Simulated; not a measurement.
# C3H7BBrF at 4 levels of theory: results, times and hardware

C3H7BBrF (SMILES CCCB(F)Br) has 13 atoms, and is taken here as neutral and with spin multiplicity 1. A run at the CCSD(T)/def2-SVP level (137 basis functions) needed 2.1 min, on 2 threads of an AMD EPYC (Zen 3). Every run below took under five minutes.

Neighbour distances include: B–Br 1.94 Å, B–F 1.33 Å, C–C 1.53 to 1.54 Å, B–C 1.57 Å. Single points, run with an electronic-structure code. Each one ran with 2 threads of an AMD EPYC (Zen 3).
- PBE0 (def2-SVPD, 200 functions; also forces): 30 s; energy −2816.44183 hartree, HOMO–LUMO gap 7.63 eV, dipole 1.85 D
- MP2 (def2-TZVPP, 301 functions; 14 frozen orbitals): 35 s; energy −2815.57233 hartree, correlation energy −1.14692 hartree
- CCSD(T) (def2-SVP, 137 functions; 14 frozen orbitals): 2.1 min; energy −2814.83689 hartree, correlation energy −1.00373 hartree

No ratio to PBE0/def2-SVPD is drawn for MP2/def2-TZVPP or CCSD(T)/def2-SVP, since the runs differ in settings.

Another geometry was used too. Neighbour distances include: B–Br 1.88 Å, B–F 1.32 Å, C–C 1.52 to 1.54 Å, B–C 1.58 Å. Single point, computed with an electronic-structure code. Settings: def2-SVP (137 functions); no search from other starts. r²SCAN-D4 took 6.0 s on 2 threads of an AMD EPYC (Zen 3). Result: energy −2816.85619 hartree.

The CCSD(T)/def2-SVP run was launched with `dft run input.yaml --threads 2 --pin off --max-ram 4350MiB --events-out events.jsonl --progress --plain --runs-dir runs`.

Times are wall-clock times, each measured once on a shared host, where other jobs can slow it. The times of the program are those of a development build of December 2026. Unless noted, its times include a search for a lower state from other starts. Results belong to these settings; their convergence is not shown here.
